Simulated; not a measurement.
# Timings for HgCl2: PBE and r²SCAN

The system is a crystal of composition HgCl2. A relaxation of cell and atoms at the r²SCAN level (12 atoms, 2×4×6 k mesh) needed 2.9 min, on 4 threads of an Arm Neoverse V1.

Starting cell: 12 atoms, space group Pnma, edges of 12.479, 5.737 and 4.745 Å, angles of 90°, 28.31 Å³ per atom. Relaxations of cell and atoms, run with an electronic-structure code. Settings: a 2×4×6 k mesh; no spin polarisation.
- PBE (plane waves to 420 eV with PAW): 6.1 min on 1 thread of an Arm Neoverse V1; relaxed volume 33.11 Å³/atom, gap 3.02 eV
- r²SCAN (plane waves to 500 eV with PAW): 2.9 min on 4 threads of an Arm Neoverse V1; relaxed volume 28.32 Å³/atom, gap 3.28 eV

No ratio is drawn from the two times, since the runs differ in hardware and settings.

The r²SCAN run was launched with `dft run input.yaml --threads 4 --pin off --max-ram 8192MiB --backend cpu --events-out ev --progress --plain --runs-dir out`.

Times are wall-clock times, each measured once on a shared host, where other jobs can slow it. The times of the program are those of a development build of December 2026. Gaps are read on the k mesh, which can miss the band edges. The results hold for the settings shown, and need not be converged.
